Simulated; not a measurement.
# C2H7NSn: results and run times by method

C2H7NSn (SMILES C[CH](N)[SnH]) has 11 atoms, and is taken here as neutral and with spin multiplicity 1. A run at the r²SCAN-D4/def2-SVP level (103 basis functions) took 2.0 s, on 2 threads of an Arm Neoverse V1. Every run below took under ten seconds.

Neighbour distances include: Sn–C 2.33 Å, C–N 1.46 Å, C–C 1.53 Å, Sn–H 1.82 Å. Single points, computed with an electronic-structure code. Each run used 2 threads of an Arm Neoverse V1.

| Method | Basis | Energy (hartree) | HOMO–LUMO gap (eV) | Wall time | Notes |
| --- | --- | --- | --- | --- | --- |
| r²SCAN-D4 | def2-SVP (103 functions) | −349.31891 | 1.20 | 2.0 s | no search from other starts; core potential |
| HF | STO-3G (49 functions) | −6095.84271 | – | 0.43 s |  |

No ratio is drawn from the two times, since the runs differ in settings.

The r²SCAN-D4/def2-SVP run was launched with `dft run input.yaml --threads 2 --pin off --max-ram 5220MiB --events-out events.jsonl --progress --plain --runs-dir runs`.

Each time is the wall time of a single run on a host shared with other jobs, which makes it rough. The times of the program are those of a development build of December 2026. Unless noted, its times include a search for a lower state from other starts. The results hold for the settings shown, and need not be converged.
